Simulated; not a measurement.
SiPNH3 at 2 levels of theory: results, times and hardware

SiPNH3 (SMILES N.[Si][P]) has 6 atoms, and is taken here as neutral and with spin multiplicity 2. A run at the r²SCAN-D4/def2-SVP level (65 basis functions) needed 9.9 s, on 1 thread of an Intel Xeon at 2.5 GHz (Skylake/Cascade Lake).

Neighbour distances: Si–P 2.10 Å, N–H 1.01 Å. No bond of normal length joins NH3 and SiP, which come within 2.51 Å. Single points, computed with an electronic-structure code. Settings: unrestricted. Each one ran with 1 thread of an Intel Xeon at 2.5 GHz (Skylake/Cascade Lake).

Method     Basis                    Energy (hartree)  Wall time  Notes
r²SCAN-D4  def2-SVP (65 functions)  −687.01046        9.9 s      no search from other starts
HF         STO-3G (26 functions)    −677.87410        7.2 s

No ratio is drawn from the two times, since the runs differ in settings. ⟨S²⟩ of the unrestricted determinant reaches 1.47, against 0.75 for a pure spin state. A busy host probably lengthened the runs of r²SCAN-D4/def2-SVP and HF/STO-3G.

The r²SCAN-D4/def2-SVP run was launched with:
    dft run input.yaml --threads 1 --pin off --max-ram 2610MiB --events-out events.jsonl --progress --plain --runs-dir runs

Times are wall-clock times, each measured once on a shared host, where other jobs can slow it. The times of the program are those of a development build of December 2026. Unless noted, its times include a search for a lower state from other starts. Results belong to these settings; their convergence is not shown here.
